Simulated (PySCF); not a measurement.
# Timings for C5H12N2Si: KT3 and PBE0

C5H12N2Si (SMILES C[SiH](C)N1CCC=N1) has 20 atoms, and is taken here as neutral and with spin multiplicity 1. An NMR calculation at the PBE0/pcSseg-1 level (203 basis functions) finished in 31 s in PySCF, on 1 thread of an Arm Neoverse V2. Every run below took under a minute.

Neighbour distances include: Si–N 1.76 Å, Si–C 1.87 Å, N–N 1.36 Å, C–N 1.28 to 1.47 Å. NMR calculations, run with PySCF 2.14.0 (with in-house routines). Settings: pcSseg-1 (203 functions); density fitting. Each one ran with 1 thread of an Arm Neoverse V2.
- KT3: 42 s; mean C shielding 141.2 ppm, mean H shielding 29.27 ppm, HOMO–LUMO gap 4.14 eV
- PBE0 (continuum solvent, chloroform): 31 s; mean C shielding 140.7 ppm, mean H shielding 29.12 ppm, HOMO–LUMO gap 6.17 eV

No cost ratio is given, since the runs differ in settings.

Each time is the wall time of a single run on a shared host, where other jobs can slow it. Results belong to these settings; their convergence is not shown here.
